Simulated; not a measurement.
# How long does CCSD(T) take for C3H8AlB?

C3H8AlB (SMILES B[C](=C)[AlH][CH3]) has 13 atoms, and is taken here as neutral and with spin multiplicity 1. A run at the CCSD(T)/def2-TZVPP level (278 basis functions) took 2.5 min, on 4 threads of an Arm Neoverse V1. Every run below took under five minutes.

Neighbour distances include: Al–C 1.95 to 1.96 Å, C–C 1.35 Å, B–C 1.54 Å, Al–H 1.60 Å. Single points, run with an electronic-structure code. Each one ran with 4 threads of an Arm Neoverse V1.

| Method | Basis | Energy (hartree) | Correlation energy (hartree) | HOMO–LUMO gap (eV) | Dipole (D) | Wall time | Notes |
| --- | --- | --- | --- | --- | --- | --- | --- |
| PBE-D4 | def2-TZVPP (278 functions) | −386.07221 | – | 3.06 | 0.60 | 2.6 s | also forces |
| r²SCAN-D4 | def2-TZVPP (278 functions) | −386.29966 | – | 3.54 | 0.59 | 5.5 s | also forces |
| B3LYP-D4 | def2-TZVPP (278 functions) | −386.47792 | – | 4.91 | 0.60 | 5.0 s | also forces |
| PBE0-D4 | def2-TZVPP (278 functions) | −386.12368 | – | 5.29 | – | 2.9 s |  |
| ωB97X-V | def2-TZVPP (278 functions) | −386.34232 | – | 9.82 | – | 8.5 s |  |
| B2PLYP | def2-TZVPP (278 functions) | −386.16494 | – | – | – | 6.0 s | 9 frozen orbitals |
| MP2 | def2-QZVPP (538 functions) | −385.62027 | −0.71991 | – | – | 26 s | 9 frozen orbitals |
| CCSD(T) | def2-TZVPP (278 functions) | −385.64886 | −0.76224 | – | – | 2.5 min | 9 frozen orbitals |

With matching settings and hardware, r²SCAN-D4/def2-TZVPP took about 2.2 times as long as PBE-D4/def2-TZVPP, and B3LYP-D4/def2-TZVPP about 1.9 times. No ratio to PBE-D4/def2-TZVPP is drawn for the other higher levels, since the runs differ in settings.

The CCSD(T)/def2-TZVPP run was launched with `dft run in.yaml --threads 4 --pin off --events-out ev --progress --plain --max-ram 10444MiB`.

Times are wall-clock times, each measured once on a shared host, where other jobs can slow it. The program was a development build of December 2026, and later builds may differ in speed. Unless noted, its times include a search for a lower state from other starts. Results belong to these settings; their convergence is not shown here.
